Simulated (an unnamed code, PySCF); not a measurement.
C2H8O2SSi at 3 levels of theory: results, times and hardware

C2H8O2SSi (SMILES O[SiH2]OCCS) has 14 atoms, and is taken here as neutral and with spin multiplicity 1. An NMR calculation at the PBE0/pcSseg-1 level (156 basis functions) finished in PySCF, on 1 thread of an Arm Neoverse V1.

Neighbour distances include: C–S 1.82 Å, Si–O 1.61 to 1.63 Å, C–O 1.39 Å, C–C 1.52 Å. Single points, computed with the unnamed code. Hardware for each run: 4 threads of an Arm Neoverse V1.

Method     Basis                     Energy (hartree)  Wall time  Notes
r²SCAN-D4  def2-SVP (132 functions)  −918.65459        1.8 s      no search from other starts
HF         STO-3G (46 functions)     −905.95477        0.16 s

No cost ratio is given, since the runs differ in settings.

Another geometry was used too. Neighbour distances include: Si–O 1.61 to 1.63 Å, C–S 1.82 Å, C–O 1.39 Å, C–C 1.52 Å. NMR calculation with field gradients, run with PySCF 2.14.0 (with in-house routines). Settings: pcSseg-1 (156 functions); density fitting; PBE0 on 1 thread of an Arm Neoverse V1. Result: mean C shielding 137.3 ppm, mean H shielding 28.29 ppm, HOMO–LUMO gap 7.53 eV.

The r²SCAN-D4/def2-SVP run was launched with:
    dft run input.yaml --threads 4 --pin off --max-ram 7830MiB --events-out events.jsonl --progress --plain --runs-dir runs

Times are wall-clock times, each measured once on a shared host, where other jobs can slow it. The times of the unnamed code are those of a development build of December 2026. Unless noted, its times include a search for a lower state from other starts. Results belong to these settings; their convergence is not shown here.
